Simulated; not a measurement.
# What r²SCAN50 and PBE0 cost for CBF5O

CBF5O has 8 atoms, and is taken here with a charge of −1 and with spin multiplicity 2. A run at the PBE0/def2-SVPD level (178 basis functions) took 6.3 s, on 2 threads of an Arm Neoverse V1.

Neighbour distances: C–F 1.32 to 1.33 Å, C–O 1.35 Å, B–F 1.31 Å, B–O 1.37 Å. Single point, computed with an electronic-structure code. Settings: def2-SVPD (178 functions); unrestricted; no search from other starts. PBE0 took 6.3 s on 2 threads of an Arm Neoverse V1. Result: energy −636.47441 hartree.

Another geometry was used too. Neighbour distances: C–F 1.19 to 1.47 Å, B–F 1.12 to 1.35 Å, C–O 1.44 Å, B–O 1.58 Å. The geometry need not be a minimum. Single point, computed with an electronic-structure code. Settings: def2-SVP (112 functions); unrestricted. r²SCAN50-D3(BJ) took 10 s on 4 threads of an Arm Neoverse V2. Result: energy −636.45613 hartree.

The PBE0/def2-SVPD run was launched with `dft run input.yaml --threads 2 --pin off --max-ram 5220MiB --events-out events.jsonl --progress --plain --runs-dir runs`.

Times are wall-clock times, each measured once on a shared host, where other jobs can slow it. The times of the program are those of a development build of December 2026. Unless noted, its times include a search for a lower state from other starts. Results belong to these settings; their convergence is not shown here.
